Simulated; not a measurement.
# Ga16SbAs15 at 4 levels of theory: results, times and hardware

The system is a supercell of composition Ga16SbAs15 with a charge of −1 per cell. A run at the HSE06 level (32 atoms, 1×1×1 shifted k mesh) finished in 73 s, on one NVIDIA H100 GPU and 2 threads of an AMD EPYC 7R13 (Zen 3), building on an earlier run.

Cell: 32 atoms, edges of 9.812 Å, angles of 109.5°, 22.72 Å³ per atom. Single points with forces, computed with an electronic-structure code. Settings: a 1×1×1 shifted k mesh; spin-polarised; total moment held. Each one ran with one NVIDIA H100 GPU and 2 threads of an AMD EPYC 7R13 (Zen 3).

| Method | Basis | Gap (eV) | Largest force (eV/Å) | Net moment (μB) | Wall time | Notes |
| --- | --- | --- | --- | --- | --- | --- |
| LDA | PAW (an earlier set), 420 eV | 0.02 | 0.084 | 1.00 | 8.3 s |  |
| PBE | PAW (an earlier set), 550 eV | 0.04 | 0.010 | 1.00 | 12 s |  |
| r²SCAN | PAW (an earlier set), 500 eV | 0.08 | 0.029 | 1.00 | 7.5 s |  |
| HSE06 | PAW (an earlier set), 420 eV | – | 0.025 | – | 73 s | started from an earlier run; also populations, field gradients and analysis of states |

No ratio to PBE is drawn for r²SCAN or HSE06, since the runs differ in settings. At one k point in this cell, the results of HSE06 may be off.

Times are wall-clock times, each measured once on a host shared with other jobs, which makes it rough. Other jobs may have used the GPU too. The program was a development build of December 2026, and later builds may differ in speed. With spin, its times can include a search for a lower state. Gaps lie between the cell's highest filled and lowest empty level on the k mesh. The 1×1×1 mesh is coarse, and a denser one would cost more. Results belong to these settings; their convergence is not shown here.
